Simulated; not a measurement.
How long does PBE0 take for C2HBCl2?

C2HBCl2 has 6 atoms, and is taken here as neutral and with spin multiplicity 3, which need not be its ground state. A run at the PBE0-D4/def2-TZVP level (173 basis functions) took 42 s, on 2 threads of an Intel Xeon Platinum 8259CL (Cascade Lake). Every run below took under a minute.

Neighbour distances: B–Cl 1.76 Å, C–C 1.22 Å, B–C 1.51 Å, C–H 1.07 Å. Single points, run with an electronic-structure code. Settings: def2-TZVP (173 functions); unrestricted; no search from other starts. Hardware for each run: 2 threads of an Intel Xeon Platinum 8259CL (Cascade Lake).

Method     Energy (hartree)  Wall time  Notes
PBE-D4     −1021.49542       23 s       started from an earlier run
r²SCAN-D4  −1021.88305       42 s       started from an earlier run
PBE0-D4    −1021.57035       42 s

No ratio to PBE-D4 is drawn for r²SCAN-D4 or PBE0-D4, because of different settings or a start from an earlier run.

The PBE0-D4 run was launched with:
    dft run in.yaml --threads 2 --pin off --events-out ev --progress --plain --max-ram 4352MiB

Times are wall-clock times, each measured once on a host shared with other jobs, which makes it rough. The program was a development build of December 2026, and later builds may differ in speed. Results belong to these settings; their convergence is not shown here.
